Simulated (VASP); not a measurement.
# Li6F6 at 4 levels of theory: results, times and hardware

The system is a slab of composition Li6F6. A run at the HSE06 level (12 atoms, 4×4×1 k mesh) needed 43 min in VASP, with 1 MPI rank on an Intel Xeon.

Cell: 12 atoms, edges of 2.834, 2.834 and 23.019 Å, angles of 90°. Single points with forces and stress, computed with VASP 6.6.1. Settings: no spin polarisation. Each one ran with 1 MPI rank on an Intel Xeon.
- PBEsol (plane waves to 650 eV with PAW (F, Li_sv); 6×6×1 mesh; also fields on a grid): 4.8 min; gap 6.96 eV, largest force 0.030 eV/Å
- r²SCAN (plane waves to 720 eV with PAW (F, Li_sv); 4×4×1 mesh): 11 min; gap 7.73 eV, largest force 0.071 eV/Å
- HSE06 (plane waves to 650 eV with PAW (F, Li_sv); 4×4×1 mesh; PRECFOCK = Fast): 43 min; gap 8.40 eV, largest force 0.023 eV/Å

No ratio to PBEsol is drawn for r²SCAN or HSE06, since the runs differ in settings. The times of r²SCAN and HSE06 include a first step with PBE, which took 4.0 min and 2.5 min.

Another structure of this composition, at the start: 12 atoms, edges of 2.799, 2.799 and 23.895 Å, angles of 90°. Relaxation of the atoms, computed with VASP 6.6.1. Settings: plane waves to 520 eV with PAW (F, Li_sv); an 11×11×1 k mesh; no spin polarisation. r²SCAN+rVV10 took 42 min with 4 MPI ranks on an Intel Xeon 6975P-C (Granite Rapids). Result: gap 7.74 eV.

Each step of the HSE06 run was launched with `mpirun -np 1 vasp_std > vasp.out`.

Each time is the wall time of a single run on a host shared with other jobs, which makes it rough. Gaps lie between the cell's highest filled and lowest empty level on the k mesh. The results hold for the settings shown, and need not be converged.
